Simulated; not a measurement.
What PBE and CCSD(T) cost for Si2H8O

Si2H8O has 11 atoms, and is taken here as neutral and with spin multiplicity 1. A run at the CCSD(T)/def2-TZVPP level (227 basis functions) finished in 90 s, on 4 threads of an Intel Xeon at 2.5 GHz. Every run below took under five minutes.

Neighbour distances include: Si–Si 2.34 Å, Si–O 1.66 Å, Si–H 1.49 Å, O–H 0.96 Å. No bond of normal length joins Si2H6O and H2, which come within 2.59 Å. The geometry need not be a minimum. Single points, run with an electronic-structure code. Hardware for each run: 4 threads of an Intel Xeon at 2.5 GHz.

Method     Basis                       Energy (hartree)  Correlation energy (hartree)  HOMO–LUMO gap (eV)  Wall time  Notes
BLYP-D4    def2-TZVPP (227 functions)  −659.05453        –                             –                   6.0 s
PBE-D4     def2-TZVPP (227 functions)  −658.67999        –                             –                   5.5 s
B97M-V     def2-TZVPP (227 functions)  −658.90265        –                             –                   14 s
r²SCAN-D4  def2-TZVPP (227 functions)  −658.98001        –                             –                   7.5 s
HF         STO-3G (31 functions)       −649.66214        –                             –                   0.66 s
B3LYP-D4   def2-TZVPP (227 functions)  −659.14205        –                             –                   7.5 s
PBE0-D4    def2-TZVPP (227 functions)  −658.74475        –                             7.75                8.1 s
ωB97M-V    def2-TZVPP (227 functions)  −658.97892        –                             –                   17 s
PBE-QIDH   def2-TZVPP (227 functions)  −658.56233        –                             –                   15 s       11 frozen orbitals
MP2        def2-QZVPP (437 functions)  −658.04132        −0.57116                      –                   46 s       11 frozen orbitals
RPA@PBE    def2-TZVPP (227 functions)  −658.36661        −0.96682                      –                   13 s       11 frozen orbitals
CCSD(T)    def2-TZVPP (227 functions)  −658.04902        −0.60142                      –                   90 s       11 frozen orbitals

At the same numerical settings on the same kind of machine, ωB97M-V/def2-TZVPP took about 1.3 times as long as B97M-V/def2-TZVPP, and CCSD(T)/def2-TZVPP about 6.6 times. No ratio to B97M-V/def2-TZVPP is drawn for the other higher levels, because of different settings or possibly different loads on the hosts.

The CCSD(T)/def2-TZVPP run was launched with:
    dft run in.yaml --threads 4 --pin off --events-out ev --progress --plain --max-ram 9574MiB

Each time is the wall time of a single run on a host shared with other jobs, which makes it rough. The times of the program are those of a development build of December 2026. Unless noted, its times include a search for a lower state from other starts. The results hold for the settings shown, and need not be converged.
